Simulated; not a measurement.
# What r²SCAN and PBE0 cost for Si2H3OBrCl

Si2H3OBrCl (SMILES Cl[SiH2]O[SiH+]Br) has 8 atoms, and is taken here with a charge of +1 and with spin multiplicity 3, which need not be its ground state. A run at the PBE0/def2-TZVPD level (256 basis functions) finished in 2.7 min, on 2 threads of an Intel Xeon Platinum 8259CL (Cascade Lake). Every run below took under five minutes.

Neighbour distances: Si–Br 2.13 Å, Si–Cl 2.04 Å, Si–O 1.58 to 1.75 Å, Si–H 1.47 Å. Single point, computed with an electronic-structure code. Settings: def2-TZVPD (256 functions); unrestricted. PBE0 took 2.7 min on 2 threads of an Intel Xeon Platinum 8259CL (Cascade Lake). Result: energy −3689.36248 hartree.

Another geometry was used too. Neighbour distances: Si–Br 2.14 Å, Si–Cl 1.97 Å, Si–O 1.54 to 1.77 Å, Si–H 1.43 to 1.45 Å. Single point, computed with an electronic-structure code. Settings: def2-SVP (115 functions); unrestricted; no search from other starts. r²SCAN-D4 took 6.0 s on 2 threads of an Intel Xeon Platinum 8259CL (Cascade Lake). Result: energy −3689.23807 hartree.

The PBE0/def2-TZVPD run was launched with `dft run input.yaml --threads 2 --pin off --max-ram 4350MiB --events-out events.jsonl --progress --plain --runs-dir runs`.

Times are wall-clock times, each measured once on a host shared with other jobs, which makes it rough. The times of the program are those of a development build of December 2026. Unless noted, its times include a search for a lower state from other starts. The results hold for the settings shown, and need not be converged.
